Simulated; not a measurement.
Timings for C5H4Cl3ITi: PBE, PBE0 and more

C5H4Cl3ITi has 14 atoms, and is taken here as neutral and with spin multiplicity 3, which need not be its ground state. A run at the PBE0-D4/def2-TZVP level (385 basis functions) needed 6.0 min, on 6 threads of an AMD EPYC. Every run below took under ten minutes.

Neighbour distances include: C–I 2.09 Å, Ti–Cl 2.21 to 2.22 Å, Ti–C 2.36 to 2.38 Å, C–C 1.42 to 1.43 Å. Single points, computed with an electronic-structure code. Settings: def2-TZVP (385 functions); unrestricted; no search from other starts; core potential. Hardware for each run: 6 threads of an AMD EPYC.

Method     Energy (hartree)  Wall time  Notes
PBE-D4     −2719.94794       83 s       started from an earlier run
r²SCAN-D4  −2720.86415       3.0 min    started from an earlier run
PBE0-D4    −2720.10174       6.0 min

No ratio to PBE-D4 is drawn for r²SCAN-D4 or PBE0-D4, because of different settings or a start from an earlier run.

The PBE0-D4 run was launched with:
    dft run in.yaml --threads 6 --pin off --events-out ev --progress --plain --max-ram 7833MiB

Each time is the wall time of a single run on a shared host, where other jobs can slow it. The times of the program are those of a development build of December 2026. Results belong to these settings; their convergence is not shown here.
